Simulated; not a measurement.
# Si2NH: results and run times by method

Si2NH (SMILES N1[Si]#[Si]1) has 4 atoms, and is taken here as neutral and with spin multiplicity 1. A run at the CCSD(T)/def2-TZVPP level (129 basis functions) needed 16 s, on 1 thread of an AMD EPYC (Zen 3). Every run below took under a minute.

Neighbour distances: Si–Si 2.40 Å, Si–N 1.77 Å, N–H 1.03 Å. Single points, computed with an electronic-structure code. Each one ran with 1 thread of an AMD EPYC (Zen 3).

| Method | Basis | Energy (hartree) | Correlation energy (hartree) | HOMO–LUMO gap (eV) | Dipole (D) | Wall time | Notes |
| --- | --- | --- | --- | --- | --- | --- | --- |
| PBE0 | def2-TZVPD (132 functions) | −634.02890 | – | 3.25 | 1.12 | 9.0 s | also forces |
| CCSD(T) | def2-TZVPP (129 functions) | −633.33869 | −0.45024 | – | – | 16 s | 11 frozen orbitals |

No cost ratio is given, since the runs differ in settings.

Another geometry was used too. Neighbour distances: Si–Si 2.28 Å, Si–N 1.75 Å, N–H 1.01 Å. Single point, run with an electronic-structure code. Settings: def2-SVP (55 functions); no search from other starts. r²SCAN-D4 took 3.3 s on 1 thread of an AMD EPYC (Zen 3). Result: energy −633.98172 hartree.

The CCSD(T)/def2-TZVPP run was launched with `dft run input.yaml --threads 1 --pin off --max-ram 2610MiB --events-out events.jsonl --progress --plain --runs-dir runs`.

Each time is the wall time of a single run on a shared host, where other jobs can slow it. The program was a development build of December 2026, and later builds may differ in speed. Unless noted, its times include a search for a lower state from other starts. The results hold for the settings shown, and need not be converged.
